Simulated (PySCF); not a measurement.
# Timings for C2H6N2: CAM-B3LYP and PBE0

C2H6N2 (SMILES N.[C-]#[N+]C) has 10 atoms, and is taken here as neutral and with spin multiplicity 1. An NMR calculation at the PBE0/pcSseg-2 level (228 basis functions) took 25 s in PySCF, on 1 thread of an Arm Neoverse V2. Every run below took under a minute.

Neighbour distances: C–N 1.17 to 1.41 Å, N–H 1.02 Å, C–H 1.10 Å. No bond of normal length joins NH3 and C2H3N, which come within 2.47 Å. TDDFT calculation with polarisability, computed with PySCF 2.14.0 (with in-house routines). Settings: def2-SVPD (128 functions); density fitting. CAM-B3LYP (6 singlets and 2 triplets) took 12 s on 1 thread of an Arm Neoverse V2. Result: lowest singlet excitation 7.02 eV, HOMO–LUMO gap 10.64 eV.

The geometry is the same as above. NMR calculation with field gradients, computed with PySCF 2.14.0 (with in-house routines). Settings: pcSseg-2 (228 functions); density fitting. PBE0 took 25 s on 1 thread of an Arm Neoverse V2. Result: mean C shielding 80.3 ppm, mean H shielding 29.47 ppm, HOMO–LUMO gap 8.23 eV.

Each time is the wall time of a single run on a host shared with other jobs, which makes it rough. The results hold for the settings shown, and need not be converged.
